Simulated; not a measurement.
P6: results and run times by method

P6 has 6 atoms, and is taken here with a charge of +1 and with spin multiplicity 2. A run at the CCSD(T)/def2-SVP level (108 basis functions) took 13 s, on 4 threads of an Arm Neoverse V1, building on an earlier run. Every run below took under a minute.

Neighbour distances: P–P 2.18 to 2.45 Å. Single points, computed with an electronic-structure code. Settings: unrestricted; no search from other starts; started from an earlier run. Each run used 4 threads of an Arm Neoverse V1.

Method      Basis                      Energy (hartree)  Correlation energy (hartree)  Wall time  Notes
PBE-D4      def2-TZVP (222 functions)  −2047.04586       –                             6.0 s      also forces
r²SCAN-D4   def2-TZVP (222 functions)  −2047.79259       –                             14 s
LC-ωPBE     def2-TZVP (222 functions)  −2047.24608       –                             13 s
PBE0-D4     def2-TZVP (222 functions)  −2047.18857       –                             14 s
r²SCAN0-D4  def2-TZVP (222 functions)  −2047.75366       –                             23 s
PBE-QIDH    def2-TZVP (222 functions)  −2046.63784       –                             19 s       30 frozen orbitals
MP2         def2-TZVP (222 functions)  −2045.06442       −0.83915                      9.5 s      30 frozen orbitals
CCSD(T)     def2-SVP (108 functions)   −2044.24085       −0.75063                      13 s       30 frozen orbitals

No ratio to PBE-D4/def2-TZVP is drawn for the higher levels, since the runs differ in settings.

The CCSD(T)/def2-SVP run was launched with:
    dft run in.yaml --threads 4 --pin off --events-out ev --progress --plain --max-ram 4787MiB

Times are wall-clock times, each measured once on a host shared with other jobs, which makes it rough. The times of the program are those of a development build of December 2026. Results belong to these settings; their convergence is not shown here.
